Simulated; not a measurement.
# What PBE and r²SCAN cost for LiZnP

The system is a crystal of composition LiZnP. A relaxation of cell and atoms at the r²SCAN level (3 atoms, 8×8×8 k mesh) needed 17 s, on 1 thread of an Arm Neoverse V2. Every run below took under a minute.

Starting cell: 3 atoms, space group F-43m, edges of 4.031 Å, angles of 60°, 15.43 Å³ per atom. Relaxations of cell and atoms, computed with an electronic-structure code. Settings: an 8×8×8 k mesh; no spin polarisation. Hardware for each run: 1 thread of an Arm Neoverse V2.
- PBE (plane waves to 420 eV with PAW): 8.3 s; relaxed volume 15.81 Å³/atom, gap 1.34 eV
- r²SCAN (plane waves to 500 eV with PAW): 17 s; relaxed volume 15.46 Å³/atom, gap 1.58 eV

No ratio is drawn from the two times, since the runs differ in settings.

The r²SCAN run was launched with `dft run input.yaml --threads 1 --pin off --max-ram 2560MiB --backend cpu --events-out ev --progress --plain --runs-dir out`.

Times are wall-clock times, each measured once on a shared host, where other jobs can slow it. The times of the program are those of a development build of December 2026. Gaps are read on the k mesh, which can miss the band edges. The results hold for the settings shown, and need not be converged.
